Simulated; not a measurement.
# How long does HSE06 take for InGa63O95?

The system is a supercell of composition InGa63O95. A run at the HSE06 level (159 atoms, 1×1×1 k mesh) finished in 58 s, on one NVIDIA H100 GPU and 4 threads of an AMD EPYC 7R13 (Zen 3). Every run below took under a minute.

Cell: 159 atoms, edges of 12.456, 12.333 and 11.754 Å, angles of 90°, 103.7° and 90°, 11.03 Å³ per atom. Single points with forces, run with an electronic-structure code. Settings: no spin polarisation. Each one ran with one NVIDIA H100 GPU and 4 threads of an AMD EPYC 7R13 (Zen 3).

| Method | Basis | k mesh | Gap (eV) | Largest force (eV/Å) | Wall time |
| --- | --- | --- | --- | --- | --- |
| PBE | PAW (an earlier set), 420 eV | 1×1×1 shifted | 2.33 | 0.215 | 13 s |
| r²SCAN | PAW (an earlier set), 500 eV | 1×1×1 | 2.33 | 0.230 | 12 s |
| HSE06 | PAW (an earlier set), 420 eV | 1×1×1 | 3.01 | 0.303 | 58 s |

No ratio to PBE is drawn for r²SCAN or HSE06, since the runs differ in settings.

Each time is the wall time of a single run on a host shared with other jobs, which makes it rough. Other jobs may have used the GPU too. The times of the program are those of a development build of December 2026. Gaps lie between the cell's highest filled and lowest empty level on the k mesh. Results belong to these settings; their convergence is not shown here.
